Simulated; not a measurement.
TmAgTe2: results and run times by method

The system is a periodic cell of composition TmAgTe2. A run at the r²SCAN level (4 atoms, 4×4×2 k mesh) finished in 16 s, on 4 threads of an AMD EPYC 7R43 (Zen 3). Every run below took under a minute.

Cell: 4 atoms, edges of 4.530, 4.489 and 7.230 Å, angles of 89.8°, 90° and 120.3°, 31.73 Å³ per atom. Single points with forces, stress, DOS, populations and fields on a grid, computed with an electronic-structure code. Settings: a 4×4×2 k mesh; no spin polarisation. Each one ran with 4 threads of an AMD EPYC 7R43 (Zen 3).

Method  Basis        Gap (eV)  Pressure (GPa)  Largest force (eV/Å)  Wall time
PBE     PAW, 420 eV  none      0.3             0.090                 4.5 s
r²SCAN  PAW, 500 eV  none      −0.4            0.079                 16 s

No ratio is drawn from the two times, since the runs differ in settings.

The r²SCAN run was launched with:
    dft run input.yaml --threads 4 --pin off --max-ram 6144MiB --backend cpu --events-out ev --progress --plain --runs-dir out

Each time is the wall time of a single run on a shared host, where other jobs can slow it. The times of the program are those of a development build of December 2026. The results hold for the settings shown, and need not be converged.
